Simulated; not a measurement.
Timings for C6H8Ge: HF and r²SCAN

C6H8Ge (SMILES C#CCC#C[CH2][GeH3]) has 15 atoms, and is taken here as neutral and with spin multiplicity 1. A run at the r²SCAN-D4/def2-SVP level (156 basis functions) needed 1.6 s, on 4 threads of an Arm Neoverse V2.

Neighbour distances: Ge–C 1.98 Å, C–C 1.20 to 1.46 Å, Ge–H 1.49 to 1.50 Å, C–H 1.05 to 1.10 Å. Single points, computed with an electronic-structure code. Each run used 4 threads of an Arm Neoverse V2.

Method     Basis                     Energy (hartree)  Wall time  Notes
r²SCAN-D4  def2-SVP (156 functions)  −2309.71697       1.6 s      no search from other starts
HF         STO-3G (56 functions)     −2280.69835       0.22 s

No ratio is drawn from the two times, since the runs differ in settings.

The r²SCAN-D4/def2-SVP run was launched with:
    dft run input.yaml --threads 4 --pin off --max-ram 7830MiB --events-out events.jsonl --progress --plain --runs-dir runs

Times are wall-clock times, each measured once on a shared host, where other jobs can slow it. The program was a development build of December 2026, and later builds may differ in speed. Unless noted, its times include a search for a lower state from other starts. The results hold for the settings shown, and need not be converged.
